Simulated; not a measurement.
# YOF: results and run times by method

The system is a crystal of composition YOF. A run at the HSE06 level (6 atoms, 4×4×4 k mesh) needed 20 s, on one NVIDIA H100 GPU and 2 threads of an AMD EPYC 7R13 (Zen 3). Every run below took under five minutes.

Cell: 6 atoms, space group P4/nmm, edges of 3.866, 3.866 and 5.495 Å, angles of 90°, 13.69 Å³ per atom. Single points with forces and stress, run with an electronic-structure code. Settings: no spin polarisation.

| Method | Basis | k mesh | Gap (eV) | Pressure (GPa) | Largest force (eV/Å) | Wall time | Hardware | Notes |
| --- | --- | --- | --- | --- | --- | --- | --- | --- |
| PBE | PAW, 420 eV | 6×6×6 | 4.96 | 2.7 | 0.047 | 3.6 s | 2 threads, AMD EPYC 7R13 (Zen 3) | also bands on a path and fields on a grid |
| r²SCAN | PAW, 500 eV | 6×6×4 | 5.49 | 0.0 | 0.000 | 4.1 s | 2 threads, Intel Xeon Platinum 8488C (Sapphire Rapids) |  |
| HF | PAW, 420 eV | 4×4×4 | 14.42 | 4.7 | 0.182 | 2.9 min | 1 × NVIDIA H100 + 2 threads, AMD EPYC 7R13 (Zen 3) | also bands on a path |
| HSE06 | PAW, 420 eV | 4×4×4 | 6.45 | −0.3 | 0.193 | 20 s | 1 × NVIDIA H100 + 2 threads, AMD EPYC 7R13 (Zen 3) | also bands on a path |
| PBE0 | PAW, 420 eV | 4×4×4 | 7.17 | −0.3 | 0.185 | 98 s | 1 × NVIDIA H100 + 2 threads, AMD EPYC 7R13 (Zen 3) | also bands on a path |

No ratio to PBE is drawn for r²SCAN, HSE06 or PBE0, since the runs differ in hardware and settings.

Starting cell: 6 atoms, space group P4/nmm, edges of 3.860, 3.860 and 5.500 Å, angles of 90°, 13.66 Å³ per atom. Relaxations of cell and atoms, run with an electronic-structure code. Settings: a 6×6×4 k mesh; no spin polarisation.

| Method | Basis | Relaxed volume (Å³/atom) | Gap (eV) | Wall time | Hardware | Notes |
| --- | --- | --- | --- | --- | --- | --- |
| PBE-D3(BJ) | PAW, 420 eV | 13.41 | 5.14 | 26 s | 2 threads, Intel Xeon Platinum 8259CL (Cascade Lake) |  |
| r²SCAN | PAW, 500 eV | 13.35 | 5.63 | 18 s | 4 threads, Arm Neoverse V1 | also fields on a grid |

No cost ratio is given, since the runs differ in hardware and settings.

The r²SCAN (relaxation) run was launched with `dft run input.yaml --threads 4 --pin off --max-ram 5529MiB --backend cpu --events-out ev --progress --plain --runs-dir out`.

Each time is the wall time of a single run on a shared host, where other jobs can slow it. Other jobs may have used the GPU too. The program was a development build of December 2026, and later builds may differ in speed. Gaps are read on the k mesh, which can miss the band edges. Results belong to these settings; their convergence is not shown here.
